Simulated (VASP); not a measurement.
# Timings for Fe2Ge: PBE and r²SCAN

The system is a crystal of composition Fe2Ge. A run at the r²SCAN level (3 atoms, 9×9×13 k mesh) finished in 10 min in VASP, with 1 MPI rank on an AMD EPYC (Zen 5).

Cell: 3 atoms, space group P6/mmm, edges of 4.164, 4.164 and 2.626 Å, angles of 90°, 90° and 120°, 13.14 Å³ per atom. Single points with forces, stress and populations, computed with VASP 6.6.1. Settings: spin-polarised.

| Method | Basis | k mesh | Gap (eV) | Pressure (GPa) | Net moment (μB) | Wall time | Hardware | Notes |
| --- | --- | --- | --- | --- | --- | --- | --- | --- |
| PBE | PAW (Fe, Ge_d), 520 eV | 6×6×6 | none | −1.1 | 4.93 | 42 s | 1 MPI rank, Intel Xeon Platinum 8375C (Ice Lake) |  |
| r²SCAN | PAW (Fe, Ge_d), 660 eV | 9×9×13 | – | −22.7 | 0.00 | 10 min | 1 MPI rank, AMD EPYC (Zen 5) | total moment held |

No cost ratio is given, since the runs differ in hardware and settings. The time of r²SCAN includes a first step with PBE, which took 2.3 min.

Each step of the r²SCAN run was launched with `mpirun -np 1 vasp_std > vasp.out`.

Each time is the wall time of a single run on a shared host, where other jobs can slow it. Results belong to these settings; their convergence is not shown here.
